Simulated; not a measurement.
# The cost of calculations on SnSiH2F

SnSiH2F has 5 atoms, and is taken here with a charge of +1 and with spin multiplicity 1. A run at the r²SCAN-D4/def2-SVP level (68 basis functions) needed 4.2 s, on 1 thread of an AMD EPYC (Zen 3). Every run below took under ten seconds.

Neighbour distances: Sn–Si 2.79 Å, Sn–F 2.08 Å. No bond of normal length joins SnSiF, H and H, which come within 0.84 Å. Single points, run with an electronic-structure code. Each one ran with 1 thread of an AMD EPYC (Zen 3).
- r²SCAN-D4 (def2-SVP, 68 functions; no search from other starts; core potential): 4.2 s; energy −604.30900 hartree
- HF (STO-3G, 43 functions): 3.6 s; energy −6347.76368 hartree

No cost ratio is given, since the runs differ in settings. A busy host probably lengthened the run of HF/STO-3G.

The r²SCAN-D4/def2-SVP run was launched with `dft run input.yaml --threads 1 --pin off --max-ram 2610MiB --events-out events.jsonl --progress --plain --runs-dir runs`.

Each time is the wall time of a single run on a shared host, where other jobs can slow it. The times of the program are those of a development build of December 2026. Unless noted, its times include a search for a lower state from other starts. Results belong to these settings; their convergence is not shown here.
